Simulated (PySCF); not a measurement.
# How long does PBE0 take for C2H10AsFO2?

C2H10AsFO2 (SMILES CO.CO.F[AsH2]) has 16 atoms, and is taken here as neutral and with spin multiplicity 1. An NMR calculation at the PBE0/pcSseg-1 level (176 basis functions) took 49 s in PySCF, on 1 thread of an Arm Neoverse N1. Every run below took under a minute.

Neighbour distances include: As–F 1.84 Å, C–O 1.41 Å, As–H 1.48 Å, O–H 0.96 to 0.97 Å. No bond of normal length joins AsH2F, CH4O and CH4O, which come within 2.02 Å. NMR calculations with field gradients, computed with PySCF 2.14.0 (with in-house routines). Settings: density fitting. Each one ran with 1 thread of an Arm Neoverse N1.
- PBE0 (pcSseg-1, 176 functions): 49 s; mean C shielding 133.5 ppm, mean H shielding 27.98 ppm, HOMO–LUMO gap 7.28 eV
- ωB97X-D (6-31G, 92 functions; continuum solvent, methanol): 32 s; mean C shielding 152.7 ppm, mean H shielding 29.25 ppm, HOMO–LUMO gap 10.87 eV

No ratio is drawn from the two times, since the runs differ in settings.

Times are wall-clock times, each measured once on a shared host, where other jobs can slow it. The results hold for the settings shown, and need not be converged.
